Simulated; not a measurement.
# GaSnNH2: results and run times by method

GaSnNH2 has 5 atoms, and is taken here as neutral and with spin multiplicity 1. A run at the r²SCAN-D4/def2-SVP level (82 basis functions) took 2.4 s, on 1 thread of an Arm Neoverse V2. Every run below took under a minute.

Neighbour distances: Sn–N 1.86 Å, Ga–N 1.93 Å. No bond of normal length joins GaSnN, H and H, which come within 0.80 Å. Single points, run with an electronic-structure code. Each one ran with 1 thread of an Arm Neoverse V2.

| Method | Basis | Energy (hartree) | HOMO–LUMO gap (eV) | Wall time | Notes |
| --- | --- | --- | --- | --- | --- |
| r²SCAN-D4 | def2-SVP (82 functions) | −2194.81949 | 2.85 | 2.4 s | no search from other starts; core potential |
| HF | STO-3G (52 functions) | −7918.93831 | – | 10 s |  |

No ratio is drawn from the two times, since the runs differ in settings.

The r²SCAN-D4/def2-SVP run was launched with `dft run input.yaml --threads 1 --pin off --max-ram 2610MiB --events-out events.jsonl --progress --plain --runs-dir runs`.

Each time is the wall time of a single run on a host shared with other jobs, which makes it rough. The times of the program are those of a development build of December 2026. Unless noted, its times include a search for a lower state from other starts. The results hold for the settings shown, and need not be converged.
